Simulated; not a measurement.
# The cost of calculations on C6HMoNO5

C6HMoNO5 has 14 atoms, and is taken here with a charge of +1 and with spin multiplicity 2. A run at the HSE06-D4/def2-TZVP level (418 basis functions) finished in 9.5 s, on one NVIDIA H100 GPU and 2 threads of an AMD EPYC 7R13 (Zen 3), building on an earlier run.

Neighbour distances: Mo–C 2.04 to 2.10 Å, C–O 1.16 Å, C–N 1.19 Å, N–H 1.01 Å. Single points, run with an electronic-structure code. Settings: def2-TZVP (418 functions); unrestricted; no search from other starts; density fitting; core potential. Hardware for each run: one NVIDIA H100 GPU and 2 threads of an AMD EPYC 7R13 (Zen 3).

| Method | Energy (hartree) | Wall time | Notes |
| --- | --- | --- | --- |
| BLYP-D4 | −728.36301 | 12 s | started from an earlier run |
| PBE-D4 | −727.77404 | 12 s | started from an earlier run |
| r²SCAN-D4 | −728.13586 | 11 s | started from an earlier run |
| HSE06-D4 | −727.64807 | 9.5 s | started from an earlier run |
| PBE0-D4 | −727.67852 | 17 s |  |
| r²SCAN0-D4 | −727.94398 | 9.5 s | started from an earlier run |

No ratio to PBE-D4 is drawn for the higher levels, because of different settings or a start from an earlier run.

The HSE06-D4 run was launched with `dft run in.yaml --threads 2 --pin off --events-out ev --progress --plain --max-ram 32768MiB --backend cuda --devices 0, --max-vram 18GiB`.

Times are wall-clock times, each measured once on a host shared with other jobs, which makes it rough. Other jobs may have used the GPU too. The times of the program are those of a development build of December 2026. Results belong to these settings; their convergence is not shown here.
